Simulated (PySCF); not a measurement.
# Timings for C2H10AlAs: CAM-B3LYP and PBE0

C2H10AlAs (SMILES C[CH2][AlH2-][AsH3+]) has 14 atoms, and is taken here as neutral and with spin multiplicity 1. An NMR calculation at the PBE0/pcSseg-2 level (318 basis functions) took 59 s in PySCF, on 1 thread of an Arm Neoverse V1.

Neighbour distances include: Al–As 2.68 Å, Al–C 1.98 Å, C–C 1.53 Å, As–H 1.51 Å. NMR calculation with field gradients, computed with PySCF 2.14.0 (with in-house routines). Settings: pcSseg-2 (318 functions); density fitting. PBE0 took 59 s on 1 thread of an Arm Neoverse V1. Result: mean C shielding 176.4 ppm, mean H shielding 28.98 ppm, HOMO–LUMO gap 6.56 eV.

Another geometry was used too. Neighbour distances include: Al–As 2.68 Å, Al–C 2.01 Å, C–C 1.54 Å, As–H 1.49 to 1.51 Å. NMR calculation with field gradients, computed with PySCF 2.14.0 (with in-house routines). Settings: pcSseg-1 (149 functions); density fitting; continuum solvent, tetrahydrofuran. CAM-B3LYP took 21 s on 1 thread of an Arm Neoverse V1. Result: mean C shielding 175.0 ppm, mean H shielding 29.46 ppm, HOMO–LUMO gap 8.72 eV.

Each time is the wall time of a single run on a host shared with other jobs, which makes it rough. The results hold for the settings shown, and need not be converged.
